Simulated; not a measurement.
# How long does CCSD(T) take for CH7BFNSi?

CH7BFNSi (SMILES NC[SiH2]BF) has 12 atoms, and is taken here as neutral and with spin multiplicity 1. A run at the CCSD(T)/def2-TZVPP level (264 basis functions) took 2.1 min, on 4 threads of an AMD EPYC 7R43 (Zen 3).

Neighbour distances include: Si–C 1.89 Å, B–Si 2.04 Å, B–F 1.32 Å, C–N 1.46 Å. Single points, computed with an electronic-structure code. Each one ran with 4 threads of an AMD EPYC 7R43 (Zen 3).

| Method | Basis | Energy (hartree) | Correlation energy (hartree) | HOMO–LUMO gap (eV) | Dipole (D) | Wall time | Notes |
| --- | --- | --- | --- | --- | --- | --- | --- |
| PBE-D4 | def2-TZVPP (264 functions) | −510.96770 | – | 2.91 | 1.29 | 2.3 s | also forces |
| r²SCAN-D4 | def2-TZVPP (264 functions) | −511.23444 | – | 3.51 | 1.26 | 3.7 s | also forces |
| B3LYP-D4 | def2-TZVPP (264 functions) | −511.42432 | – | 4.91 | 1.20 | 3.9 s | also forces |
| PBE0-D4 | def2-TZVPP (264 functions) | −511.01473 | – | 5.36 | – | 2.4 s |  |
| ωB97X-V | def2-TZVPP (264 functions) | −511.26524 | – | 10.06 | – | 6.0 s |  |
| B2PLYP | def2-TZVPP (264 functions) | −511.09354 | – | – | – | 4.6 s | 9 frozen orbitals |
| MP2 | def2-QZVPP (508 functions) | −510.52150 | −0.92512 | – | – | 19 s | 9 frozen orbitals |
| CCSD(T) | def2-TZVPP (264 functions) | −510.51663 | −0.93958 | – | – | 2.1 min | 9 frozen orbitals |

With matching settings and hardware, r²SCAN-D4/def2-TZVPP took about 1.6 times as long as PBE-D4/def2-TZVPP, and B3LYP-D4/def2-TZVPP about 1.7 times. No ratio to PBE-D4/def2-TZVPP is drawn for the other higher levels, since the runs differ in settings.

The CCSD(T)/def2-TZVPP run was launched with `dft run in.yaml --threads 4 --pin off --events-out ev --progress --plain --max-ram 10444MiB`.

Each time is the wall time of a single run on a shared host, where other jobs can slow it. The times of the program are those of a development build of December 2026. Unless noted, its times include a search for a lower state from other starts. Results belong to these settings; their convergence is not shown here.
